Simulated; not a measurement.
CH3BCl3F3Sn at 11 levels of theory: results, times and hardware

CH3BCl3F3Sn has 12 atoms, and is taken here as neutral and with spin multiplicity 1. A run at the CCSD(T)/def2-TZVPP level (373 basis functions) finished in 21 s, on one NVIDIA H100 GPU and 4 threads of an AMD EPYC 7R13 (Zen 3). Every run below took under a minute.

Neighbour distances include: Sn–Cl 2.28 to 2.30 Å, Sn–F 2.42 to 2.43 Å, Sn–C 2.38 Å, B–Sn 2.52 Å. The geometry comes from a search for a transition state. Single points, computed with an electronic-structure code. Settings: core potential. Hardware for each run: one NVIDIA H100 GPU and 4 threads of an AMD EPYC 7R13 (Zen 3).

Method     Basis                       Energy (hartree)  Correlation energy (hartree)  HOMO–LUMO gap (eV)  Wall time  Notes
LDA        def2-TZVPP (373 functions)  −1952.34440       –                             –                   3.4 s
PBE-D4     def2-TZVPP (373 functions)  −1958.73795       –                             –                   3.9 s
B97M-V     def2-TZVPP (373 functions)  −1959.22854       –                             –                   3.9 s
r²SCAN-D4  def2-TZVPP (373 functions)  −1959.51160       –                             –                   4.3 s
B3LYP-D4   def2-TZVPP (373 functions)  −1959.80388       –                             –                   2.7 s
PBE0-D4    def2-TZVPP (373 functions)  −1958.86604       –                             6.01                4.0 s
ωB97M-V    def2-TZVPP (373 functions)  −1959.46256       –                             –                   3.2 s
PBE-QIDH   def2-TZVPP (373 functions)  −1958.37032       –                             –                   3.3 s      24 frozen orbitals
MP2        def2-QZVPP (667 functions)  −1957.27231       −2.28991                      –                   5.5 s      24 frozen orbitals
RPA@PBE    def2-TZVPP (373 functions)  −1957.74313       −2.94517                      –                   4.8 s      24 frozen orbitals
CCSD(T)    def2-TZVPP (373 functions)  −1956.96727       −2.04322                      –                   21 s       24 frozen orbitals

No ratio to PBE-D4/def2-TZVPP is drawn for the higher levels, because of different settings or a GPU on a shared host.

The CCSD(T)/def2-TZVPP run was launched with:
    dft run in.yaml --threads 4 --pin off --events-out ev --progress --plain --max-ram 66560MiB --backend cuda --devices 0, --max-vram 37GiB

Times are wall-clock times, each measured once on a host shared with other jobs, which makes it rough. Other jobs may have used the GPU too. The times of the program are those of a development build of December 2026. Unless noted, its times include a search for a lower state from other starts. Results belong to these settings; their convergence is not shown here.
